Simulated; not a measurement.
# What PBE and RPA@PBE cost for Au4F3

Au4F3 has 7 atoms, and is taken here as neutral and with spin multiplicity 2. A run at the RPA@PBE/def2-TZVP level (253 basis functions) took 16 s, on 4 threads of an Intel Xeon 6975P-C (Granite Rapids), building on an earlier run. Every run below took under a minute.

Neighbour distances: Au–Au 2.62 to 3.40 Å, Au–F 1.93 to 2.32 Å. Single points, computed with an electronic-structure code. Settings: def2-TZVP (253 functions); unrestricted; no search from other starts; core potential; started from an earlier run. Each run used 4 threads of an Intel Xeon 6975P-C (Granite Rapids).

| Method | Energy (hartree) | Correlation energy (hartree) | Dipole (D) | Wall time | Notes |
| --- | --- | --- | --- | --- | --- |
| PBE-D4 | −842.56769 | – | 5.27 | 5.5 s | also forces |
| r²SCAN-D4 | −842.78370 | – | – | 8.5 s |  |
| HF | −837.58713 | – | – | 9.0 s |  |
| PBE0-D4 | −842.34070 | – | – | 14 s |  |
| r²SCAN0-D4 | −842.46495 | – | – | 17 s |  |
| B2PLYP | −841.69955 | – | – | 14 s | 3 frozen orbitals |
| MP2 | −840.09435 | −2.50722 | – | 13 s | 3 frozen orbitals |
| RPA@PBE | −840.78636 | −3.38606 | – | 16 s | 3 frozen orbitals |

No ratio to PBE-D4 is drawn for the higher levels, since the runs differ in settings.

The RPA@PBE run was launched with `dft run in.yaml --threads 4 --pin off --events-out ev --progress --plain --max-ram 4787MiB`.

Each time is the wall time of a single run on a shared host, where other jobs can slow it. The times of the program are those of a development build of December 2026. Results belong to these settings; their convergence is not shown here.
